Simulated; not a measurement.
# C4H6Cl2O2 at 3 levels of theory: results, times and hardware

C4H6Cl2O2 (SMILES CC(=O)OCC(Cl)Cl) has 14 atoms, and is taken here as neutral and with spin multiplicity 1. A run at the CCSD(T)/def2-SVP level (150 basis functions) finished in 46 s, on 4 threads of an Arm Neoverse V1. Every run below took under a minute.

Neighbour distances: C–Cl 1.79 to 1.80 Å, C–O 1.22 to 1.43 Å, C–C 1.51 to 1.53 Å, C–H 1.10 to 1.11 Å. Single points, run with an electronic-structure code. Hardware for each run: 4 threads of an Arm Neoverse V1.
- MP2 (def2-TZVPP, 354 functions; 16 frozen orbitals): 12 s; energy −1225.35372 hartree, correlation energy −1.50867 hartree
- CCSD(T) (def2-SVP, 150 functions; 16 frozen orbitals): 46 s; energy −1224.45301 hartree, correlation energy −1.28104 hartree

No cost ratio is given, since the runs differ in settings.

Another geometry was used too. Neighbour distances: C–Cl 1.77 to 1.78 Å, C–O 1.20 to 1.41 Å, C–C 1.50 to 1.52 Å, C–H 1.09 to 1.10 Å. Single point, run with an electronic-structure code. Settings: def2-SVP (150 functions); no search from other starts. r²SCAN-D4 took 2.3 s on 4 threads of an Arm Neoverse V1. Result: energy −1226.15757 hartree.

The CCSD(T)/def2-SVP run was launched with `dft run input.yaml --threads 4 --pin off --max-ram 7830MiB --events-out events.jsonl --progress --plain --runs-dir runs`.

Each time is the wall time of a single run on a host shared with other jobs, which makes it rough. The times of the program are those of a development build of December 2026. Unless noted, its times include a search for a lower state from other starts. The results hold for the settings shown, and need not be converged.
